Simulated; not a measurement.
# NaCoF3: results and run times by method

The system is a crystal of composition NaCoF3. A run at the r²SCAN+U level (20 atoms, 4×3×4 k mesh) finished in 17 s, on 6 threads of an Intel Xeon 6975P-C (Granite Rapids). Every run below took under five minutes.

Cell: 20 atoms, space group Pnma, edges of 5.606, 7.786 and 5.422 Å, angles of 90°, 11.83 Å³ per atom. Single points with forces and stress, computed with an electronic-structure code.

| Method | Basis | k mesh | Gap (eV) | Pressure (GPa) | Largest force (eV/Å) | Net moment (μB) | Wall time | Hardware | Notes |
| --- | --- | --- | --- | --- | --- | --- | --- | --- | --- |
| PBE-D3(BJ)+U | PAW, 420 eV | 4×4×4 | none | −3.1 | 0.166 | 4.00 | 4.5 min | 4 threads, Intel Xeon at 2.5 GHz (Skylake/Cascade Lake) | U = 3.32 eV on Co; spin-polarised; also populations |
| r²SCAN+U | PAW (an earlier set), 500 eV | 4×3×4 | none | −7.6 | 0.448 | – | 17 s | 6 threads, Intel Xeon 6975P-C (Granite Rapids) | U = 3 eV on Co; no spin polarisation |

No cost ratio is given, since the runs differ in hardware and settings.

The r²SCAN+U run was launched with `dft run input.yaml --threads 6 --pin off --max-ram 14336MiB --backend cpu --events-out ev --progress --plain --runs-dir out`.

Each time is the wall time of a single run on a host shared with other jobs, which makes it rough. The program was a development build of December 2026, and later builds may differ in speed. Some runs may not have reached the lowest state. Results belong to these settings; their convergence is not shown here.
